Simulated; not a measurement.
# Ga4As4: results and run times by method

Ga4As4 has 8 atoms, and is taken here with a charge of −1 and with spin multiplicity 4, which need not be its ground state. A run at the PBE0-D4/def2-SVP level (256 basis functions) needed 18 s, on 6 threads of an Intel Xeon Platinum 8488C (Sapphire Rapids), building on an earlier run. Every run below took under five minutes.

Neighbour distances: As–As 2.53 Å, Ga–As 2.38 to 2.76 Å, Ga–Ga 2.70 to 3.02 Å. Single points, computed with an electronic-structure code. Settings: unrestricted; no search from other starts. Each one ran with 6 threads of an Intel Xeon Platinum 8488C (Sapphire Rapids).

| Method | Basis | Energy (hartree) | Wall time | Notes |
| --- | --- | --- | --- | --- |
| PBE-D4 | def2-SVP (256 functions) | −16638.66150 | 5.5 s | started from an earlier run |
| revPBE-D4 | def2-SVP (256 functions) | −16639.89840 | 5.5 s | started from an earlier run |
| r²SCAN-D4 | def2-SVP (256 functions) | −16641.08927 | 15 s | started from an earlier run |
| HF | STO-3G (144 functions) | −16441.29107 | 66 s |  |
| BHLYP-D4 | def2-SVP (256 functions) | −16640.94256 | 20 s | started from an earlier run |
| PBE0-D4 | def2-SVP (256 functions) | −16639.05068 | 18 s | started from an earlier run |

No ratio to PBE-D4/def2-SVP is drawn for r²SCAN-D4/def2-SVP, BHLYP-D4/def2-SVP or PBE0-D4/def2-SVP, because of a start from an earlier run. The highest filled level lies above zero in at least one run, where the extra charge is then held only by the finite basis. ⟨S²⟩ of the unrestricted determinant reaches 5.97, against 3.75 for a pure spin state.

The PBE0-D4/def2-SVP run was launched with `dft run in.yaml --threads 6 --pin off --events-out ev --progress --plain --max-ram 7833MiB`.

Each time is the wall time of a single run on a shared host, where other jobs can slow it. The program was a development build of December 2026, and later builds may differ in speed. The results hold for the settings shown, and need not be converged.
